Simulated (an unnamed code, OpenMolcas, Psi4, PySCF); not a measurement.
# The cost of calculations on BCl2

BCl2 has 3 atoms, and is taken here with a charge of +1 and with spin multiplicity 1. A run at the CCSD(T)/def2-TZVP level (105 basis functions) finished in 8.7 s in the unnamed code, on 1 thread of an Arm Neoverse V1.

Neighbour distances: B–Cl 1.72 Å. Single points, run with the unnamed code. Hardware for each run: 1 thread of an Arm Neoverse V1.

| Method | Basis | Energy (hartree) | Correlation energy (hartree) | HOMO–LUMO gap (eV) | Wall time | Notes |
| --- | --- | --- | --- | --- | --- | --- |
| PBE | def2-TZVP (105 functions) | −944.55719 | – | 3.07 | 4.5 s |  |
| SVWN5 | def2-TZVP (105 functions) | −941.73030 | – | 3.03 | 3.3 s |  |
| r²SCAN | def2-TZVP (105 functions) | −944.88838 | – | 3.53 | 9.0 s |  |
| HF | def2-TZVP (105 functions) | −943.41336 | – | 11.99 | 2.3 s |  |
| HSE06 | def2-TZVP (105 functions) | −944.60872 | – | 4.48 | 6.6 s |  |
| PBE0 | def2-TZVP (105 functions) | −944.62531 | – | 5.27 | 5.7 s |  |
| ωB97M-V | def2-TZVP (105 functions) | −944.91308 | – | 9.59 | 41 s |  |
| B2PLYP | def2-TZVP (105 functions) | −944.68197 | – | – | 8.7 s | 11 frozen orbitals |
| MP2 | def2-TZVP (105 functions) | −943.85775 | −0.44439 | – | 2.8 s | 11 frozen orbitals |
| RPA@PBE | def2-TZVP (105 functions) | −944.12048 | −0.74729 | – | 8.7 s | 11 frozen orbitals |
| CCSD(T) | def2-TZVP (105 functions) | −943.91634 | −0.50298 | – | 8.7 s | 11 frozen orbitals |
| CCSDT | STO-3G (23 functions) | −933.33660 | −0.10038 | – | 0.42 s | 11 frozen orbitals |
| CCSDT(Q) | STO-3G (23 functions) | −933.33646 | −0.10024 | – | 0.64 s | 11 frozen orbitals |
| CCSDTQ | STO-3G (23 functions) | −933.33633 | −0.10011 | – | 11 s | 11 frozen orbitals |
| full CI | STO-3G (23 functions) | −933.33612 | – | – | 0.81 s | 11 frozen orbitals |

At the same numerical settings on the same kind of machine, ωB97M-V/def2-TZVP took about 9.0 times as long as PBE/def2-TZVP, B2PLYP/def2-TZVP about 1.9 times and MP2/def2-TZVP about 0.62 times. A ratio under one can come from fewer iterations or a quieter host. No ratio to PBE/def2-TZVP is drawn for some of the others, because of different settings or searches for a lower state. MP2/def2-TZVP gives 88 % of the correlation energy of CCSD(T)/def2-TZVP.

The geometry is the same as above. Single points, computed with Psi4 1.11. Settings: def2-TZVP (105 functions).

| Method | Energy (hartree) | Correlation energy (hartree) | HOMO–LUMO gap (eV) | Hardware | Notes |
| --- | --- | --- | --- | --- | --- |
| SVWN5 | −941.73030 | – | 3.03 | 1 thread, Intel Xeon 6975P-C (Granite Rapids) | also forces |
| r²SCAN | −944.88826 | – | 3.53 | 1 thread, Intel Xeon 6975P-C (Granite Rapids) | also forces |
| HF | −943.41336 | – | 11.99 | 1 thread, Intel Xeon Platinum 8259CL (Cascade Lake) | also forces |
| PBE0 | −944.62531 | – | 5.27 | 1 thread, Intel Xeon 6975P-C (Granite Rapids) |  |
| DSD-PBEP86 | −944.27795 | – | – | 1 thread, Intel Xeon Platinum 8259CL (Cascade Lake) | 11 frozen orbitals; density fitting for correlation |
| MP2 | −943.85775 | −0.44439 | – | 1 thread, Intel Xeon Platinum 8259CL (Cascade Lake) | 11 frozen orbitals |
| MP3 | −943.89021 | −0.47685 | – | 1 thread, Intel Xeon Platinum 8259CL (Cascade Lake) | 11 frozen orbitals |
| CCSD | −943.89077 | −0.47741 | – | 1 thread, Intel Xeon 6975P-C (Granite Rapids) | 11 frozen orbitals |

MP2 gives 93 % of the correlation energy of CCSD.

The geometry is the same as above. Single points, computed with PySCF 2.14.0. Settings: def2-TZVP (105 functions).

| Method | Energy (hartree) | Correlation energy (hartree) | HOMO–LUMO gap (eV) | Hardware | Notes |
| --- | --- | --- | --- | --- | --- |
| PBE | −944.55719 | – | 3.07 | 1 thread, Arm Neoverse N1 |  |
| r²SCAN | −944.88837 | – | 3.53 | 1 thread, Arm Neoverse N1 |  |
| PBE0 | −944.62531 | – | 5.27 | 1 thread, Arm Neoverse N1 |  |
| B2PLYP | −944.68197 | – | – | 1 thread, Intel Xeon at 2.7 GHz | 11 frozen orbitals |
| CCSD(T) | −943.91634 | −0.50298 | – | 1 thread, Arm Neoverse N1 | 11 frozen orbitals |

The geometry is the same as above. Single points, computed with OpenMolcas 26.06.

| Method | Basis | Energy (hartree) | Correlation energy (hartree) | HOMO–LUMO gap (eV) | Hardware | Notes |
| --- | --- | --- | --- | --- | --- | --- |
| PBE | def2-TZVP (105 functions) | −944.55719 | – | 3.07 | 1 thread, Intel Xeon Platinum 8488C (Sapphire Rapids) |  |
| r²SCAN | def2-TZVP (105 functions) | −944.88836 | – | 3.53 | 1 thread, Intel Xeon Platinum 8488C (Sapphire Rapids) |  |
| HF | def2-TZVP (105 functions) | −943.41336 | – | 11.99 | 1 thread, Intel Xeon Platinum 8488C (Sapphire Rapids) |  |
| B3LYP | def2-TZVP (105 functions) | −944.99519 | – | 4.76 | 1 thread, Intel Xeon Platinum 8488C (Sapphire Rapids) |  |
| B2PLYP | def2-TZVP (105 functions) | −944.68197 | – | – | 1 thread, Intel Xeon Platinum 8488C (Sapphire Rapids) | 11 frozen orbitals |
| MP2 | def2-TZVP (105 functions) | −943.85775 | −0.44439 | – | 1 thread, Intel Xeon Platinum 8488C (Sapphire Rapids) | 11 frozen orbitals |
| CISD | STO-3G (23 functions) | −933.32548 | −0.08927 | – | 1 thread, Arm Neoverse V1 | 11 frozen orbitals |
| CCSD(T) | def2-TZVP (105 functions) | −943.91634 | −0.50298 | – | 1 thread, Intel Xeon Platinum 8488C (Sapphire Rapids) | 11 frozen orbitals; Cholesky decomposition |

The CCSD(T)/def2-TZVP (unnamed code) run was launched with `dft run molecule.yaml --threads 1 --pin off --max-ram 3480MiB --events-out events.jsonl --progress --plain --runs-dir runs`.

Each time is the wall time of a single run on a host shared with other jobs, which makes it rough. The unnamed code was a development build of December 2026, and later builds may differ in speed. Unless noted, its times include a search for a lower state from other starts. The results hold for the settings shown, and need not be converged.
